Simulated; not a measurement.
# As2Se at 2 levels of theory: results, times and hardware

The system is a crystal of composition As2Se. A relaxation of cell and atoms at the r²SCAN level (6 atoms, 4×4×4 k mesh) took 98 s, on 1 thread of an Arm Neoverse V2. Every run below took under five minutes.

Starting cell: 6 atoms, space group P4_2/mnm, edges of 5.961, 5.961 and 3.840 Å, angles of 90°, 22.74 Å³ per atom. Relaxations of cell and atoms, computed with an electronic-structure code. Settings: a 4×4×4 k mesh; no spin polarisation.

| Method | Basis | Relaxed volume (Å³/atom) | Gap (eV) | Wall time | Hardware |
| --- | --- | --- | --- | --- | --- |
| PBE | PAW, 420 eV | 24.81 | none | 2.2 min | 1 thread, Intel Xeon Platinum 8259CL (Cascade Lake) |
| r²SCAN | PAW, 500 eV | 25.20 | none | 98 s | 1 thread, Arm Neoverse V2 |

No ratio is drawn from the two times, since the runs differ in hardware and settings.

The r²SCAN run was launched with `dft run input.yaml --threads 1 --pin off --max-ram 3072MiB --backend cpu --events-out ev --progress --plain --runs-dir out`.

Each time is the wall time of a single run on a shared host, where other jobs can slow it. The times of the program are those of a development build of December 2026. The results hold for the settings shown, and need not be converged.
